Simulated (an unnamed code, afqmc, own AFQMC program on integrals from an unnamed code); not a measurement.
How long does CCSD(T) take for WSOF?

WSOF has 4 atoms, and is taken here as neutral and with spin multiplicity 4, which need not be its ground state. A run at the CCSD(T)/def2-QZVPP level (265 basis functions) took 62 s in the unnamed code, on one NVIDIA H100 GPU and 1 thread of an AMD EPYC 7R13 (Zen 3).

Neighbour distances: W–S 2.36 Å, W–F 1.89 Å, W–O 1.68 Å. Single points, run with the unnamed code. Settings: unrestricted; core potential. Each one ran with one NVIDIA H100 GPU and 1 thread of an AMD EPYC 7R13 (Zen 3).

Method   Basis                       Energy (hartree)  Correlation energy (hartree)  Wall time  Notes
PBE      def2-TZVP (139 functions)   −640.21584        –                             8.0 s
r²SCAN   def2-TZVP (139 functions)   −640.44684        –                             9.5 s
B3LYP    def2-TZVP (139 functions)   −640.54300        –                             9.0 s
PBE0     def2-TZVP (139 functions)   −640.17852        –                             5.5 s
ωB97M-V  def2-TZVP (139 functions)   −640.34405        –                             11 s
B2PLYP   def2-TZVP (139 functions)   −640.08756        –                             9.5 s      11 frozen orbitals
CCSD(T)  def2-TZVPP (160 functions)  −639.26931        −0.86026                      26 s       11 frozen orbitals
CCSD(T)  def2-QZVPP (265 functions)  −639.35308        −0.92340                      62 s       11 frozen orbitals

No ratio to PBE/def2-TZVP is drawn for the higher levels, because of different settings or searches for a lower state.

The geometry is the same as above. Single point, computed with afqmc (an in-house AFQMC program). Settings: def2-SVP (78 functions); unrestricted; 25 correlated electrons; integrals made beforehand. AFQMC/CISD (phaseless, with the CISD trial state; statistical error 0.39 millihartree) result: energy −638.68899 hartree.

The CCSD(T)/def2-QZVPP run was launched with:
    dft run in.yaml --threads 1 --pin off --events-out ev --progress --plain --max-ram 24576MiB --backend cuda --devices 0, --max-vram 18GiB

Each time is the wall time of a single run on a shared host, where other jobs can slow it. Other jobs may have used the GPU too. The times of the unnamed code are those of a development build of December 2026. Unless noted, its times include a search for a lower state from other starts. The results hold for the settings shown, and need not be converged.
